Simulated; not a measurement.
# What PBE and CCSD(T) cost for CH4F2NSi

CH4F2NSi has 9 atoms, and is taken here with a charge of +1 and with spin multiplicity 1. A run at the CCSD(T)/def2-SVP level (94 basis functions) needed 14 s, on 1 thread of an Arm Neoverse V1. Every run below took under a minute.

Neighbour distances include: Si–F 1.58 Å, Si–N 1.85 Å, Si–C 1.81 Å, C–N 1.58 Å. Single points, run with an electronic-structure code. Settings: def2-SVP (94 functions). Hardware for each run: 1 thread of an Arm Neoverse V1.

| Method | Energy (hartree) | Correlation energy (hartree) | Wall time | Notes |
| --- | --- | --- | --- | --- |
| BLYP | −583.89028 | – | 2.7 s |  |
| PBE | −583.49441 | – | 2.6 s |  |
| r²SCAN | −583.78689 | – | 6.0 s |  |
| HF | −581.97786 | – | 1.2 s |  |
| B3LYP | −583.96507 | – | 3.3 s |  |
| PBE0-D4 | −583.53384 | – | 3.0 s |  |
| ωB97M-V | −583.84234 | – | 13 s |  |
| B2PLYP | −583.58004 | – | 5.4 s | 9 frozen orbitals |
| MP2 | −582.74016 | −0.76230 | 1.5 s | 9 frozen orbitals |
| RPA@PBE | −583.09576 | −1.16561 | 4.8 s | 9 frozen orbitals |
| CCSD(T) | −582.78690 | −0.80905 | 14 s | 9 frozen orbitals |

With matching settings and hardware, ωB97M-V took about 5.2 times as long as PBE, B2PLYP about 2.1 times and RPA@PBE about 1.9 times. No ratio to PBE is drawn for MP2 or CCSD(T), since the runs differ in settings. MP2 gives 94 % of the correlation energy of CCSD(T).

The CCSD(T) run was launched with `dft run in.yaml --threads 1 --pin off --max-ram 3480MiB --events-out events.jsonl --progress --plain --runs-dir runs`.

Times are wall-clock times, each measured once on a shared host, where other jobs can slow it. The program was a development build of December 2026, and later builds may differ in speed. Unless noted, its times include a search for a lower state from other starts. The results hold for the settings shown, and need not be converged.
